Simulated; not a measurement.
# Timings for B26P27: PBE, HSE06 and more

The system is a supercell of composition B26P27 with a charge of −3 per cell. A run at the HSE06 level (53 atoms, 1×1×1 shifted k mesh) took 50 s, on 8 threads of an Arm Neoverse V1, building on an earlier run. Every run below took under a minute.

Cell: 53 atoms, edges of 9.648 Å, angles of 60°, 11.98 Å³ per atom. Single points with forces, run with an electronic-structure code. Settings: no spin polarisation. Hardware for each run: 8 threads of an Arm Neoverse V1.
- PBE (plane waves to 420 eV with PAW (an earlier set); 2×2×2 shifted mesh; started from an earlier run; also populations and analysis of states): 9.6 s; gap 0.52 eV, largest force 0.012 eV/Å
- r²SCAN (plane waves to 500 eV with PAW (an earlier set); 2×2×2 shifted mesh): 22 s; gap 0.66 eV, largest force 0.169 eV/Å
- HSE06 (plane waves to 420 eV with PAW (an earlier set); 1×1×1 shifted mesh; started from an earlier run; also populations and analysis of states): 50 s; largest force 0.771 eV/Å

No ratio to PBE is drawn for r²SCAN or HSE06, since the runs differ in settings. At one k point in this cell, the results of HSE06 may be off.

The HSE06 run was launched with `dft run input.yaml --threads 8 --pin off --max-ram 18841MiB --backend cpu --events-out ev --progress --plain --runs-dir out`.

Each time is the wall time of a single run on a host shared with other jobs, which makes it rough. The program was a development build of December 2026, and later builds may differ in speed. Gaps lie between the cell's highest filled and lowest empty level on the k mesh. The 1×1×1 mesh is coarse, and a denser one would cost more. Results belong to these settings; their convergence is not shown here.
